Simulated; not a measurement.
# How long does HSE06 take for CuSn35Se36?

The system is a supercell of composition CuSn35Se36 with a charge of +1 per cell. A run at the HSE06 level (72 atoms, 1×1×1 shifted k mesh) needed 3.7 min, on one NVIDIA H100 GPU and 4 threads of an AMD EPYC 7R13 (Zen 3), building on an earlier run. Every run below took under five minutes.

Cell: 72 atoms, edges of 11.812, 12.624 and 13.676 Å, angles of 90°, 28.32 Å³ per atom. Single points with forces, run with an electronic-structure code. Settings: spin-polarised; total moment held. Each one ran with one NVIDIA H100 GPU and 4 threads of an AMD EPYC 7R13 (Zen 3).
- PBE (plane waves to 420 eV with PAW (an earlier set); 2×2×2 shifted mesh; started from an earlier run; also populations, field gradients and analysis of states): 54 s; no gap, largest force 0.089 eV/Å, net moment 2.00 μB
- r²SCAN (plane waves to 500 eV with PAW (an earlier set); 1×1×1 shifted mesh): 19 s; no gap, largest force 0.240 eV/Å, net moment 2.00 μB
- HSE06 (plane waves to 420 eV with PAW (an earlier set); 1×1×1 shifted mesh; started from an earlier run; also populations, field gradients and analysis of states): 3.7 min; largest force 0.247 eV/Å

No ratio to PBE is drawn for r²SCAN or HSE06, since the runs differ in settings. At one k point in this cell, the results of HSE06 may be off.

Each time is the wall time of a single run on a shared host, where other jobs can slow it. Other jobs may have used the GPU too. The program was a development build of December 2026, and later builds may differ in speed. With spin, its times can include a search for a lower state. The 1×1×1 mesh is coarse, and a denser one would cost more. The results hold for the settings shown, and need not be converged.
